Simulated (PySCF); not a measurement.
C4H4Cl2: results and run times by method

C4H4Cl2 (SMILES ClC1(Cl)C=CC1) has 10 atoms, and is taken here as neutral and with spin multiplicity 1. A run at the PBE0/def2-SVP level (112 basis functions) needed 3.3 s in PySCF, on 1 thread of an Arm Neoverse V2. Every run below took under ten seconds.

Neighbour distances: C–Cl 1.77 Å, C–C 1.33 to 1.55 Å, C–H 1.07 to 1.09 Å. NMR calculation, computed with PySCF 2.14.0 (with in-house routines). Settings: pcSseg-1 (136 functions); density fitting; continuum solvent, dimethylsulfoxide. WP04 took 8.6 s on 1 thread of an Arm Neoverse V2. Result: mean C shielding 59.8 ppm, mean H shielding 26.95 ppm, HOMO–LUMO gap 6.33 eV.

The geometry is the same as above. Single point, run with PySCF 2.14.0 (with in-house routines). Settings: def2-SVP (112 functions); density fitting; continuum solvent, dimethylsulfoxide. PBE0 took 3.3 s on 1 thread of an Arm Neoverse V2. Result: energy −1074.28785 hartree, HOMO–LUMO gap 7.45 eV, dipole 3.09 D.

Each time is the wall time of a single run on a shared host, where other jobs can slow it. Results belong to these settings; their convergence is not shown here.
